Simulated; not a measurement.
CH3FTe: results and run times by method

CH3FTe (SMILES C[Te]F) has 6 atoms, and is taken here as neutral and with spin multiplicity 1. A run at the CCSD(T)/def2-TZVPP level (154 basis functions) finished in 2.6 min, on 1 thread of an AMD EPYC (Zen 3). Every run below took under five minutes.

Neighbour distances: Te–F 1.99 Å, C–Te 2.19 Å, C–H 1.10 to 1.11 Å. Single points, computed with an electronic-structure code. Settings: core potential. Each run used 1 thread of an AMD EPYC (Zen 3).

Method   Basis                       Energy (hartree)  Correlation energy (hartree)  HOMO–LUMO gap (eV)  Dipole (D)  Wall time  Notes
PBE0     def2-TZVPD (163 functions)  −407.69459        –                             3.86                2.86        11 s       also forces
CCSD(T)  def2-TZVPP (154 functions)  −407.00930        −0.91260                      –                   –           2.6 min    6 frozen orbitals

No cost ratio is given, since the runs differ in settings.

Another geometry was used too. Neighbour distances: Te–F 2.00 Å, C–Te 2.15 Å, C–H 1.08 Å. Single point, computed with an electronic-structure code. Settings: def2-SVP (69 functions); no search from other starts; core potential. r²SCAN-D4 took 3.3 s on 1 thread of an AMD EPYC (Zen 3). Result: energy −407.67281 hartree, HOMO–LUMO gap 2.21 eV.

The CCSD(T)/def2-TZVPP run was launched with:
    dft run input.yaml --threads 1 --pin off --max-ram 2610MiB --events-out events.jsonl --progress --plain --runs-dir runs

Each time is the wall time of a single run on a shared host, where other jobs can slow it. The program was a development build of December 2026, and later builds may differ in speed. Unless noted, its times include a search for a lower state from other starts. The results hold for the settings shown, and need not be converged.
